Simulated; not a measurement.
# The cost of calculations on La3SbO3

The system is a crystal of composition La3SbO3. A run at the HSE06 level (14 atoms, 4×4×2 k mesh) needed 18 min, on 4 threads of an Intel Xeon Platinum 8488C (Sapphire Rapids).

Cell: 14 atoms, space group C2/m, edges of 7.167, 7.167 and 12.211 Å, angles of 117.4°, 117.4° and 34.3°, 22.16 Å³ per atom. Single points with forces, stress, DOS, Bader charges, populations and fields on a grid, run with an electronic-structure code. Settings: no spin polarisation. Each one ran with 4 threads of an Intel Xeon Platinum 8488C (Sapphire Rapids).
- r²SCAN (plane waves to 500 eV with PAW (an earlier set); 6×6×2 mesh; also bands on a path): 1.8 min; gap 1.21 eV, pressure −0.3 GPa, largest force 0.094 eV/Å
- HSE06 (plane waves to 420 eV with PAW (an earlier set); 4×4×2 mesh; also bands on a path): 18 min; gap 1.55 eV, pressure −1.1 GPa, largest force 0.148 eV/Å
- PBE0 (plane waves to 420 eV with PAW (an earlier set); 4×4×2 mesh): 8.6 min; gap 2.21 eV, pressure −1.1 GPa, largest force 0.128 eV/Å

No ratio to r²SCAN is drawn for HSE06 or PBE0, since the runs differ in settings.

Starting cell: 14 atoms, space group C2/m, edges of 7.226, 7.226 and 12.343 Å, angles of 117.3°, 117.3° and 33°, 22.02 Å³ per atom. Relaxation of cell and atoms, run with an electronic-structure code. Settings: plane waves to 500 eV with PAW (an earlier set); a 2×2×2 k mesh; no spin polarisation. r²SCAN took 1.9 min on 4 threads of an Intel Xeon Platinum 8488C (Sapphire Rapids). Result: relaxed volume 22.16 Å³/atom, gap 1.24 eV.

The HSE06 run was launched with `dft run input.yaml --threads 4 --pin off --max-ram 10240MiB --backend cpu --events-out ev --progress --plain --runs-dir out`.

Each time is the wall time of a single run on a shared host, where other jobs can slow it. The times of the program are those of a development build of December 2026. Gaps are read on the k mesh, which can miss the band edges. The 2×2×2 mesh is coarse, and a denser one would cost more. The results hold for the settings shown, and need not be converged.
